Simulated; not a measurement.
What PBEsol and r²SCAN cost for Si13C3

The system is a periodic cell of composition Si13C3. A run at the r²SCAN level (64 atoms, 1×1×1 shifted k mesh) needed 5.1 s, on one NVIDIA H100 GPU and 4 threads of an AMD EPYC 7R13 (Zen 3).

Cell: 64 atoms, space group P1, edges of 10.048 Å, angles of 90°, 15.85 Å³ per atom. Single point with forces, populations and analysis of states, computed with an electronic-structure code. Settings: plane waves to 500 eV with PAW; a 1×1×1 shifted k mesh; no spin polarisation; symmetry off. r²SCAN took 5.1 s on one NVIDIA H100 GPU and 4 threads of an AMD EPYC 7R13 (Zen 3). Result: gap 0.78 eV, largest force 0.467 eV/Å.

Starting cell: 64 atoms, space group P1, edges of 10.152 Å, angles of 90°, 16.35 Å³ per atom. Relaxation of the atoms and part of the cell, run with an electronic-structure code. Further output: populations. Settings: plane waves to 420 eV with PAW; a 1×1×1 shifted k mesh; no spin polarisation; symmetry off. PBEsol took 11 s on one NVIDIA H100 GPU and 4 threads of an AMD EPYC 7R13 (Zen 3). Result: relaxed volume 15.85 Å³/atom, gap 0.51 eV.

The r²SCAN run was launched with:
    dft run in.yaml --threads 4 --pin off --max-ram 42750MiB --runs-dir r --events-out ev --progress --plain --backend cuda --devices 0, --max-vram 37GiB

Each time is the wall time of a single run on a shared host, where other jobs can slow it. Other jobs may have used the GPU too. The program was a development build of December 2026, and later builds may differ in speed. Gaps are read on the k mesh, which can miss the band edges. The results hold for the settings shown, and need not be converged.
